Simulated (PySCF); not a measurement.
# SiHOBrClF at 9 levels of theory: results, times and hardware

SiHOBrClF has 6 atoms, and is taken here with a charge of +1 and with spin multiplicity 2. A run at the B2PLYP/6-31G* level (98 basis functions) took 62 s in PySCF, on 1 thread of an Intel Xeon Platinum 8488C (Sapphire Rapids).

Neighbour distances include: Si–Br 2.18 Å, Si–Cl 2.03 Å, Si–F 1.58 Å, Si–O 1.61 Å. Single points, run with PySCF 2.14.0. Settings: unrestricted. Hardware for each run: 1 thread of an Intel Xeon Platinum 8488C (Sapphire Rapids).

| Method | Basis | Energy (hartree) | Wall time | Notes |
| --- | --- | --- | --- | --- |
| PBE | 6-31G* (98 functions) | −3498.07383 | 53 s |  |
| revPBE | 6-31G* (98 functions) | −3498.54016 | 61 s |  |
| M06-L | 6-31G* (98 functions) | −3498.83800 | 2.0 min |  |
| r²SCAN | 6-31G* (98 functions) | −3498.81252 | 93 s |  |
| HF | 3-21G (68 functions) | −3478.44923 | 1.9 s |  |
| B3LYP | 6-31G* (98 functions) | −3499.01173 | 58 s |  |
| BHLYP | 6-31G* (98 functions) | −3498.87302 | 65 s |  |
| PBE0 | 6-31G* (98 functions) | −3498.21431 | 52 s |  |
| B2PLYP | 6-31G* (98 functions) | −3498.14840 | 62 s | 21 frozen orbitals |

On like hardware and at like settings, r²SCAN/6-31G* took about 1.8 times as long as PBE/6-31G*, PBE0/6-31G* about as long and B2PLYP/6-31G* about 1.2 times.

The B2PLYP/6-31G* run was launched with `OMP_NUM_THREADS=1 python run.py`.

Times are wall-clock times, each measured once on a shared host, where other jobs can slow it. Results belong to these settings; their convergence is not shown here.
